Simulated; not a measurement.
# Timings for C5H9NO2: r²SCAN, CCSD(T) and more

C5H9NO2 (SMILES CNC(=O)CC(C)=O) has 17 atoms, and is taken here as neutral and with spin multiplicity 1. A run at the CCSD(T)/def2-SVP level (157 basis functions) needed 68 s, on 4 threads of an Arm Neoverse V1. Every run below took under five minutes.

Neighbour distances include: C–O 1.22 Å, C–N 1.36 to 1.45 Å, C–C 1.51 to 1.54 Å, N–H 1.02 Å. Single points, computed with an electronic-structure code. Hardware for each run: 4 threads of an Arm Neoverse V1.
- MP2 (def2-TZVPP, 374 functions; 8 frozen orbitals): 12 s; energy −400.42876 hartree, correlation energy −1.49557 hartree
- CCSD(T) (def2-SVP, 157 functions; 8 frozen orbitals): 68 s; energy −399.78619 hartree, correlation energy −1.31119 hartree

No cost ratio is given, since the runs differ in settings.

Another geometry was used too. Neighbour distances include: C–O 1.21 Å, C–N 1.34 to 1.44 Å, C–C 1.50 to 1.54 Å, N–H 1.01 Å. Single point, run with an electronic-structure code. Settings: def2-SVP (157 functions); no search from other starts. r²SCAN-D4 took 2.0 s on 4 threads of an Arm Neoverse V1. Result: energy −400.65103 hartree.

The CCSD(T)/def2-SVP run was launched with `dft run input.yaml --threads 4 --pin off --max-ram 7830MiB --events-out events.jsonl --progress --plain --runs-dir runs`.

Times are wall-clock times, each measured once on a shared host, where other jobs can slow it. The times of the program are those of a development build of December 2026. Unless noted, its times include a search for a lower state from other starts. Results belong to these settings; their convergence is not shown here.
